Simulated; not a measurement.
# Timings for BSi47C47: PBE, HSE06 and more

The system is a supercell of composition BSi47C47. A run at the HSE06 level (95 atoms, 1×1×1 shifted k mesh) needed 9.1 min, on 8 threads of an Arm Neoverse V1, building on an earlier run. Every run below took under ten minutes.

Cell: 95 atoms, edges of 10.718, 10.718 and 10.129 Å, angles of 90°, 90° and 120°, 10.61 Å³ per atom. Single points with forces, computed with an electronic-structure code. Settings: spin-polarised; total moment held. Each run used 8 threads of an Arm Neoverse V1.
- PBE (plane waves to 420 eV with PAW (an earlier set); 2×2×2 shifted mesh; started from an earlier run; also populations, field gradients and analysis of states): 2.1 min; gap 0.51 eV, largest force 0.066 eV/Å, net moment 1.00 μB
- r²SCAN (plane waves to 500 eV with PAW (an earlier set); 1×1×1 shifted mesh): 56 s; gap 0.99 eV, largest force 0.176 eV/Å, net moment 1.00 μB
- HSE06 (plane waves to 420 eV with PAW (an earlier set); 1×1×1 shifted mesh; started from an earlier run; also populations, field gradients and analysis of states): 9.1 min; largest force 0.220 eV/Å

No ratio to PBE is drawn for r²SCAN or HSE06, since the runs differ in settings. At one k point in this cell, the results of HSE06 may be off.

The HSE06 run was launched with `dft run input.yaml --threads 8 --pin off --max-ram 19783MiB --backend cpu --events-out ev --progress --plain --runs-dir out`.

Times are wall-clock times, each measured once on a host shared with other jobs, which makes it rough. The times of the program are those of a development build of December 2026. With spin, its times can include a search for a lower state. Gaps lie between the cell's highest filled and lowest empty level on the k mesh. Results belong to these settings; their convergence is not shown here.
